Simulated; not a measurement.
# Timings for CH3Al: HF and r²SCAN

CH3Al has 5 atoms, and is taken here with a charge of −1 and with spin multiplicity 2. A run at the r²SCAN-D4/def2-SVPD level (68 basis functions) took 1.0 s, on 2 threads of an Intel Xeon Platinum 8488C (Sapphire Rapids). Every run below took under ten seconds.

Neighbour distances: Al–C 1.89 Å, Al–H 1.67 Å, C–H 1.14 Å. Single points, computed with an electronic-structure code. Settings: unrestricted. Each one ran with 2 threads of an Intel Xeon Platinum 8488C (Sapphire Rapids).

| Method | Basis | Energy (hartree) | Wall time | Notes |
| --- | --- | --- | --- | --- |
| r²SCAN-D4 | def2-SVPD (68 functions) | −282.05955 | 1.0 s | no search from other starts |
| HF | STO-3G (17 functions) | −277.77886 | 0.08 s |  |

No ratio is drawn from the two times, since the runs differ in settings.

The r²SCAN-D4/def2-SVPD run was launched with `dft run input.yaml --threads 2 --pin off --max-ram 4350MiB --events-out events.jsonl --progress --plain --runs-dir runs`.

Times are wall-clock times, each measured once on a host shared with other jobs, which makes it rough. The times of the program are those of a development build of December 2026. Unless noted, its times include a search for a lower state from other starts. The results hold for the settings shown, and need not be converged.
